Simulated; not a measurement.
# What PBE and PBE0 cost for C2H8FNSi2

C2H8FNSi2 (SMILES N[SiH]([SiH3])C=CF) has 14 atoms, and is taken here as neutral and with spin multiplicity 1. A geometry optimisation at the PBE0/def2-SVP level (132 basis functions) needed 54 s, on 2 threads of an Arm Neoverse V1. Every run below took under a minute.

Neighbour distances at the start include: Si–Si 2.31 Å, Si–N 1.65 Å, Si–C 1.86 Å, C–F 1.37 Å. Geometry optimisations, computed with an electronic-structure code. Settings: def2-SVP (132 functions). Each run used 2 threads of an Arm Neoverse V1.

| Method | Energy (hartree) | Dipole (D) | Wall time |
| --- | --- | --- | --- |
| PBE | −813.66543 | 1.53 | 45 s |
| PBE0 | −813.73996 | 1.55 | 54 s |

No ratio is drawn from the two times, because of possibly different numbers of steps.

The PBE0 run was launched with `dft run input.yaml --threads 2 --pin off --max-ram 3072MiB --backend cpu --events-out ev --progress --plain --runs-dir out`.

Times are wall-clock times, each measured once on a shared host, where other jobs can slow it. The program was a development build of December 2026, and later builds may differ in speed. Unless noted, its times include a search for a lower state from other starts. The results hold for the settings shown, and need not be converged.
